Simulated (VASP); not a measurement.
# AcRe: results and run times by method

The system is a crystal of composition AcRe. A run at the r²SCAN level (2 atoms, 10×10×10 k mesh) finished in 2.9 min in VASP, with 1 MPI rank on an Intel Xeon.

Cell: 2 atoms, space group Pm-3m, edges of 3.710 Å, angles of 90°, 25.53 Å³ per atom. Single points, computed with VASP 6.6.1. Settings: no spin polarisation.

| Method | Basis | k mesh | Gap (eV) | Pressure (GPa) | Wall time | Hardware | Notes |
| --- | --- | --- | --- | --- | --- | --- | --- |
| PBE | PAW (Ac, Re), 600 eV | 6×6×6 | none | −0.1 | 17 s | 1 MPI rank, AMD EPYC (Zen 4) | also fields on a grid |
| r²SCAN | PAW (Ac, Re), 800 eV | 10×10×10 | none | −0.6 | 2.9 min | 1 MPI rank, Intel Xeon |  |

No cost ratio is given, since the runs differ in hardware and settings. The time of r²SCAN includes a first step with PBE, which took 44 s.

Each step of the r²SCAN run was launched with `mpirun -np 1 vasp_std > vasp.out`.

Each time is the wall time of a single run on a shared host, where other jobs can slow it. Results belong to these settings; their convergence is not shown here.
